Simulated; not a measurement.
# Timings for C2H10B2Si: HF and r²SCAN

C2H10B2Si (SMILES BC(B)(C)[SiH3]) has 15 atoms, and is taken here as neutral and with spin multiplicity 1. A run at the r²SCAN-D4/def2-SVP level (124 basis functions) finished in 5.1 s, on 2 threads of an Intel Xeon at 2.5 GHz (Skylake/Cascade Lake). Every run below took under ten seconds.

Neighbour distances include: Si–C 1.94 Å, C–C 1.54 Å, B–C 1.55 Å, Si–H 1.46 to 1.47 Å. Single points, computed with an electronic-structure code. Each one ran with 2 threads of an Intel Xeon at 2.5 GHz (Skylake/Cascade Lake).

| Method | Basis | Energy (hartree) | Wall time | Notes |
| --- | --- | --- | --- | --- |
| r²SCAN-D4 | def2-SVP (124 functions) | −421.06778 | 5.1 s | no search from other starts |
| HF | STO-3G (39 functions) | −414.97405 | 0.93 s |  |

No cost ratio is given, since the runs differ in settings.

The r²SCAN-D4/def2-SVP run was launched with `dft run input.yaml --threads 2 --pin off --max-ram 4350MiB --events-out events.jsonl --progress --plain --runs-dir runs`.

Each time is the wall time of a single run on a host shared with other jobs, which makes it rough. The program was a development build of December 2026, and later builds may differ in speed. Unless noted, its times include a search for a lower state from other starts. Results belong to these settings; their convergence is not shown here.
